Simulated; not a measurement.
# Timings for GeH2SCl3F: revPBE and PBE0

GeH2SCl3F has 8 atoms, and is taken here as neutral and with spin multiplicity 1. A geometry optimisation at the PBE0-D4/def2-SVP level (128 basis functions) needed 21 s, on 4 threads of an Arm Neoverse V1.

Neighbour distances at the start: Ge–Cl 2.11 to 2.13 Å, Ge–F 1.70 Å, S–H 1.35 to 1.38 Å. No bond of normal length joins GeCl3F and H2S, which come within 2.12 Å. Geometry optimisation, computed with an electronic-structure code. Settings: def2-SVP (128 functions). PBE0-D4 took 21 s on 4 threads of an Arm Neoverse V1. Result: energy −3955.16561 hartree, dipole 0.95 D.

Neighbour distances at the start: Ge–Cl 2.14 to 2.20 Å, Ge–F 1.75 Å, S–H 1.36 to 1.38 Å. No bond of normal length joins GeCl3F and H2S, which come within 2.57 Å. Geometry optimisation, computed with an electronic-structure code. Settings: def2-SVP (128 functions). revPBE-D4 took 38 s on 4 threads of an Arm Neoverse V1. Result: energy −3955.59999 hartree, dipole 1.78 D.

The PBE0-D4 run was launched with `dft run input.yaml --threads 4 --pin off --max-ram 5120MiB --backend cpu --events-out ev --progress --plain --runs-dir out`.

Each time is the wall time of a single run on a shared host, where other jobs can slow it. The program was a development build of December 2026, and later builds may differ in speed. Unless noted, its times include a search for a lower state from other starts. Results belong to these settings; their convergence is not shown here.
